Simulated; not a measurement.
What RPBE and r²SCANh cost for C4H12Se4Si

C4H12Se4Si has 21 atoms, and is taken here with a charge of +1 and with spin multiplicity 2. A run at the r²SCANh-D3(BJ)-ATM/aug-pcseg-2 level (746 basis functions) finished in 28 s, on one NVIDIA H100 GPU and 11 threads of an AMD EPYC 7R13 (Zen 3). Every run below took under a minute.

Neighbour distances: Si–Se 2.27 Å, C–Se 1.96 Å, C–H 1.09 Å. Single points with forces, run with an electronic-structure code. Hardware for each run: one NVIDIA H100 GPU and 11 threads of an AMD EPYC 7R13 (Zen 3).

Method              Basis                        Energy (hartree)  Wall time  Notes
RPBE-D3(BJ)         aug-cc-pVDZ (371 functions)  −10054.72477      14 s       restricted open-shell
r²SCANh-D3(BJ)-ATM  aug-pcseg-2 (746 functions)  −10055.25865      28 s       unrestricted

No cost ratio is given, since the runs differ in settings.

The r²SCANh-D3(BJ)-ATM/aug-pcseg-2 run was launched with:
    dft run in.yaml --threads 11 --pin off --events-out ev --progress --plain --max-ram 174080MiB --backend cuda --devices 0, --max-vram 75GiB

Each time is the wall time of a single run on a host shared with other jobs, which makes it rough. The times of the program are those of a development build of December 2026. Unless noted, its times include a search for a lower state from other starts. The results hold for the settings shown, and need not be converged.
